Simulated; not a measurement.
# What PBE and CCSD(T) cost for Hg3

Hg3 has 3 atoms, and is taken here with a charge of −1 and with spin multiplicity 4, which need not be its ground state. A run at the CCSD(T)/def2-SVPD level (105 basis functions) took 40 s, on 4 threads of an Arm Neoverse V2, building on an earlier run. Every run below took under a minute.

Neighbour distances: Hg–Hg 2.65 Å. Single points, run with an electronic-structure code. Settings: unrestricted; no search from other starts; core potential; started from an earlier run. Each one ran with 4 threads of an Arm Neoverse V2.

| Method | Basis | Energy (hartree) | Correlation energy (hartree) | Wall time | Notes |
| --- | --- | --- | --- | --- | --- |
| LDA | def2-TZVPD (138 functions) | −459.83034 | – | 1.1 s |  |
| PBE | def2-TZVPD (138 functions) | −460.57845 | – | 2.4 s |  |
| B97M-V | def2-TZVPD (138 functions) | −460.44101 | – | 9.0 s |  |
| r²SCAN | def2-TZVPD (138 functions) | −460.67090 | – | 7.5 s |  |
| B3LYP | def2-TZVPD (138 functions) | −460.63361 | – | 3.2 s |  |
| CAM-B3LYP | def2-TZVPD (138 functions) | −460.32356 | – | 9.0 s |  |
| PBE0 | def2-TZVPD (138 functions) | −460.45376 | – | 7.0 s |  |
| MP2 | def2-TZVPD (138 functions) | −458.89370 | −1.34383 | 6.5 s | no frozen orbitals |
| RPA@PBE | def2-TZVPD (138 functions) | −459.18777 | −1.70468 | 4.0 s | no frozen orbitals |
| CCSD(T) | def2-SVPD (105 functions) | −458.58999 | −1.08375 | 40 s | no frozen orbitals |

No ratio to PBE/def2-TZVPD is drawn for the higher levels, because of different settings or a start from an earlier run. The highest filled level lies above zero in at least one run, where the extra charge is then held only by the finite basis.

The CCSD(T)/def2-SVPD run was launched with `dft run in.yaml --threads 4 --pin off --events-out ev --progress --plain --max-ram 3916MiB`.

Times are wall-clock times, each measured once on a shared host, where other jobs can slow it. The program was a development build of December 2026, and later builds may differ in speed. The results hold for the settings shown, and need not be converged.
